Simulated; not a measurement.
# What HF and r²SCAN cost for C2H8BSi

C2H8BSi (SMILES BC(C)[SiH2+]) has 12 atoms, and is taken here with a charge of +1 and with spin multiplicity 1. A run at the r²SCAN-D4/def2-SVP level (100 basis functions) needed 1.7 s, on 2 threads of an Arm Neoverse V2.

Neighbour distances include: Si–C 1.87 Å, C–C 1.56 Å, B–C 1.60 Å, Si–H 1.46 Å. Single points, computed with an electronic-structure code. Each one ran with 2 threads of an Arm Neoverse V2.
- r²SCAN-D4 (def2-SVP, 100 functions; no search from other starts): 1.7 s; energy −394.74753 hartree
- HF (STO-3G, 32 functions): 0.12 s; energy −389.22146 hartree

No ratio is drawn from the two times, since the runs differ in settings.

The r²SCAN-D4/def2-SVP run was launched with `dft run input.yaml --threads 2 --pin off --max-ram 4350MiB --events-out events.jsonl --progress --plain --runs-dir runs`.

Times are wall-clock times, each measured once on a shared host, where other jobs can slow it. The program was a development build of December 2026, and later builds may differ in speed. Unless noted, its times include a search for a lower state from other starts. Results belong to these settings; their convergence is not shown here.
